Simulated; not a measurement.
Sc2AuZn: results and run times by method

The system is a crystal of composition Sc2AuZn. A relaxation of cell and atoms at the r²SCAN level (4 atoms, 12×12×12 k mesh) took 1.7 min, on 1 thread of an Arm Neoverse V1. Every run below took under five minutes.

Starting cell: 4 atoms, space group Fm-3m, edges of 4.755 Å, angles of 60°, 19.00 Å³ per atom. Relaxations of cell and atoms, run with an electronic-structure code. Settings: a 12×12×12 k mesh; no spin polarisation. Each run used 1 thread of an Arm Neoverse V1.

Method  Basis        Relaxed volume (Å³/atom)  Gap (eV)  Wall time
PBE     PAW, 420 eV  19.34                     none      47 s
r²SCAN  PAW, 500 eV  18.95                     none      1.7 min

No cost ratio is given, since the runs differ in settings.

The r²SCAN run was launched with:
    dft run input.yaml --threads 1 --pin off --max-ram 2560MiB --backend cpu --events-out ev --progress --plain --runs-dir out

Each time is the wall time of a single run on a host shared with other jobs, which makes it rough. The times of the program are those of a development build of December 2026. The results hold for the settings shown, and need not be converged.
